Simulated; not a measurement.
# Timings for Hf3Hg: PBE and r²SCAN

The system is a crystal of composition Hf3Hg. A relaxation of cell and atoms at the r²SCAN level (4 atoms, 14×14×14 k mesh) took 4.5 min, on 1 thread of an Intel Xeon 6975P-C (Granite Rapids). Every run below took under five minutes.

Starting cell: 4 atoms, space group I4/mmm, edges of 5.510 Å, angles of 134.3°, 134.3° and 66.6°, 21.05 Å³ per atom. Relaxations of cell and atoms, run with an electronic-structure code. Settings: no spin polarisation.
- PBE (plane waves to 420 eV with PAW; 16×16×16 mesh): 4.3 min on 1 thread of an Intel Xeon Platinum 8581C (Emerald Rapids); relaxed volume 21.49 Å³/atom, no gap
- r²SCAN (plane waves to 500 eV with PAW; 14×14×14 mesh): 4.5 min on 1 thread of an Intel Xeon 6975P-C (Granite Rapids); relaxed volume 21.13 Å³/atom, no gap

No cost ratio is given, since the runs differ in hardware and settings.

The r²SCAN run was launched with `dft run input.yaml --threads 1 --pin off --max-ram 2560MiB --backend cpu --events-out ev --progress --plain --runs-dir out`.

Each time is the wall time of a single run on a host shared with other jobs, which makes it rough. The times of the program are those of a development build of December 2026. Results belong to these settings; their convergence is not shown here.
